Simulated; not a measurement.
The cost of calculations on CH6BClGeSi

CH6BClGeSi has 11 atoms, and is taken here as neutral and with spin multiplicity 1. A run at the CCSD(T)/def2-TZVPP level (278 basis functions) took 6.1 min, on 4 threads of an Arm Neoverse V1. Every run below took under ten minutes.

Neighbour distances include: Ge–Si 2.48 Å, Ge–C 2.04 Å, B–Ge 2.19 Å, Si–Cl 2.05 Å. Single points, computed with an electronic-structure code. Each one ran with 4 threads of an Arm Neoverse V1.

Method        Basis                       Energy (hartree)  Correlation energy (hartree)  HOMO–LUMO gap (eV)  Dipole (D)  Wall time  Notes
BLYP-D4       def2-TZVPP (278 functions)  −2893.34738       –                             3.07                –           3.6 s
revPBE-D4     def2-TZVPP (278 functions)  −2893.03023       –                             3.12                –           3.3 s
B97M-V        def2-TZVPP (278 functions)  −2892.76097       –                             3.43                –           14 s
r²SCAN-D4     def2-TZVPP (278 functions)  −2893.22016       –                             3.41                2.21        8.5 s      also forces
CAM-B3LYP-D4  def2-TZVPP (278 functions)  −2893.41751       –                             6.92                –           7.0 s
HSE06-D4      def2-TZVPP (278 functions)  −2892.69343       –                             4.02                –           6.5 s
PBE0-D4       def2-TZVPP (278 functions)  −2892.71223       –                             4.78                –           5.5 s
B2PLYP        def2-TZVPP (278 functions)  −2892.63024       –                             –                   –           10 s       21 frozen orbitals
MP2           def2-QZVPP (523 functions)  −2891.11244       −1.16865                      –                   –           42 s       21 frozen orbitals
RPA@PBE       def2-TZVPP (278 functions)  −2891.23544       −1.43099                      –                   –           8.5 s      21 frozen orbitals
CCSD(T)       def2-TZVPP (278 functions)  −2890.82643       −0.94848                      –                   –           6.1 min    21 frozen orbitals

With matching settings and hardware, B2PLYP/def2-TZVPP took about 2.8 times as long as BLYP-D4/def2-TZVPP, RPA@PBE/def2-TZVPP about 2.4 times and CCSD(T)/def2-TZVPP about 100 times. No ratio to BLYP-D4/def2-TZVPP is drawn for r²SCAN-D4/def2-TZVPP or MP2/def2-QZVPP, since the runs differ in settings.

The CCSD(T)/def2-TZVPP run was launched with:
    dft run in.yaml --threads 4 --pin off --events-out ev --progress --plain --max-ram 10444MiB

Times are wall-clock times, each measured once on a shared host, where other jobs can slow it. The times of the program are those of a development build of December 2026. Unless noted, its times include a search for a lower state from other starts. Results belong to these settings; their convergence is not shown here.
